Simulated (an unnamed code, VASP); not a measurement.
# LiH4O2Br: results and run times by method

The system is a periodic cell of composition LiH4O2Br. A run at the r²SCAN level (16 atoms, 4×4×3 shifted k mesh) took 9.3 min in VASP, with 1 MPI rank on an Intel Xeon 6975P-C (Granite Rapids).

Starting cell: 16 atoms, space group P-1, edges of 5.300, 6.397 and 6.406 Å, angles of 63.7°, 82° and 65.6°, 11.06 Å³ per atom. Relaxation of the atoms, computed with the unnamed code. Further output: populations and field gradients. Settings: plane waves to 420 eV with PAW; a 5×4×4 k mesh; no spin polarisation; PBE. Result: gap 4.50 eV.

Another cell: 16 atoms, space group P-1, edges of 5.381, 6.495 and 6.504 Å, angles of 63.7°, 82° and 65.6°, 11.58 Å³ per atom. Single point with forces, stress and fields on a grid, computed with VASP 6.6.1. Settings: plane waves to 520 eV with PAW (Br, H, Li_sv, O); a 4×4×3 shifted k mesh; no spin polarisation. r²SCAN took 9.3 min with 1 MPI rank on an Intel Xeon 6975P-C (Granite Rapids). Result: gap 5.34 eV, largest force 13.348 eV/Å.

The forces show that the atoms are well away from equilibrium. The time of r²SCAN includes a first step with PBE, which took 2.1 min. A busy host probably lengthened the run of r²SCAN.

Each step of the r²SCAN run was launched with `mpirun -np 1 vasp_std > vasp.out`.

Times are wall-clock times, each measured once on a host shared with other jobs, which makes it rough. Gaps are read on the k mesh, which can miss the band edges. The results hold for the settings shown, and need not be converged.
